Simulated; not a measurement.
# What BLYP and CCSD(T) cost for C2H8BClO

C2H8BClO (SMILES C[B-](C)([OH2+])Cl) has 13 atoms, and is taken here as neutral and with spin multiplicity 1. A run at the CCSD(T)/def2-TZVPP level (278 basis functions) finished in 3.0 min, on 4 threads of an Arm Neoverse V2.

Neighbour distances include: B–Cl 1.87 Å, B–O 1.71 Å, B–C 1.58 Å, O–H 0.97 Å. Single points, computed with an electronic-structure code. Each run used 4 threads of an Arm Neoverse V2.

| Method | Basis | Energy (hartree) | Correlation energy (hartree) | HOMO–LUMO gap (eV) | Dipole (D) | Wall time | Notes |
| --- | --- | --- | --- | --- | --- | --- | --- |
| BLYP-D4 | def2-TZVPP (278 functions) | −641.38640 | – | 5.05 | – | 1.8 s |  |
| revPBE-D4 | def2-TZVPP (278 functions) | −641.34027 | – | 5.26 | – | 1.9 s |  |
| B97M-V | def2-TZVPP (278 functions) | −641.33062 | – | 5.87 | – | 8.0 s |  |
| r²SCAN-D4 | def2-TZVPP (278 functions) | −641.32430 | – | 6.18 | 3.67 | 4.4 s | also forces |
| HSE06-D4 | def2-TZVPP (278 functions) | −641.07753 | – | 6.71 | – | 2.9 s |  |
| PBE0-D4 | def2-TZVPP (278 functions) | −641.09661 | – | 7.48 | – | 2.6 s |  |
| r²SCAN0-D4 | def2-TZVPP (278 functions) | −641.30501 | – | 8.11 | – | 4.5 s |  |
| B2PLYP | def2-TZVPP (278 functions) | −641.17045 | – | – | – | 4.9 s | 9 frozen orbitals |
| MP2 | def2-QZVPP (538 functions) | −640.59872 | −0.99105 | – | – | 22 s | 9 frozen orbitals |
| RPA@PBE | def2-TZVPP (278 functions) | −641.05458 | −1.51791 | – | – | 4.9 s | 9 frozen orbitals |
| CCSD(T) | def2-TZVPP (278 functions) | −640.59744 | −1.01076 | – | – | 3.0 min | 9 frozen orbitals |

With matching settings and hardware, B2PLYP/def2-TZVPP took about 2.8 times as long as BLYP-D4/def2-TZVPP, RPA@PBE/def2-TZVPP about 2.8 times and CCSD(T)/def2-TZVPP about 100 times. No ratio to BLYP-D4/def2-TZVPP is drawn for r²SCAN-D4/def2-TZVPP or MP2/def2-QZVPP, since the runs differ in settings.

The CCSD(T)/def2-TZVPP run was launched with `dft run in.yaml --threads 4 --pin off --events-out ev --progress --plain --max-ram 10444MiB`.

Times are wall-clock times, each measured once on a shared host, where other jobs can slow it. The program was a development build of December 2026, and later builds may differ in speed. Unless noted, its times include a search for a lower state from other starts. Results belong to these settings; their convergence is not shown here.
